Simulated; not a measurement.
# How long does CCSD(T) take for HSeF?

HSeF has 3 atoms, and is taken here as neutral and with spin multiplicity 5, which need not be its ground state. A run at the CCSD(T)/def2-QZVPP level (176 basis functions) needed 68 min, on 1 thread of an Arm Neoverse V1.

Neighbour distances: Se–F 2.02 Å, Se–H 1.47 Å. Single points, computed with an electronic-structure code. Settings: def2-QZVPP (176 functions). Hardware for each run: 1 thread of an Arm Neoverse V1.

| Method | Energy (hartree) | Correlation energy (hartree) | Wall time | Notes |
| --- | --- | --- | --- | --- |
| BLYP | −2501.80085 | – | 8.5 s | unrestricted |
| PBE | −2501.31419 | – | 8.5 s | unrestricted |
| B97M-V | −2501.27325 | – | 23 s | unrestricted |
| r²SCAN | −2501.70506 | – | 28 s | unrestricted |
| HF | −2499.64900 | – | 27 s | unrestricted |
| B3LYP | −2501.78871 | – | 10 s | unrestricted |
| PBE0 | −2501.36950 | – | 10 s | unrestricted |
| ωB97M-V | −2501.57185 | – | 51 s | unrestricted |
| B2PLYP | −2501.27465 | – | 55 s | 15 frozen orbitals; unrestricted |
| CCSD(T) | −2500.07325 | −0.46764 | 68 min | 15 frozen orbitals; restricted open-shell |

No ratio to PBE is drawn for the higher levels, because of different settings or searches for a lower state. The T1 diagnostic reaches 0.076, so coupled cluster is less dependable here than usual.

The CCSD(T) run was launched with `dft run in.yaml --threads 1 --pin off --events-out ev --progress --plain --max-ram 2393MiB`.

Times are wall-clock times, each measured once on a host shared with other jobs, which makes it rough. The times of the program are those of a development build of December 2026. Unless noted, its times include a search for a lower state from other starts. Results belong to these settings; their convergence is not shown here.
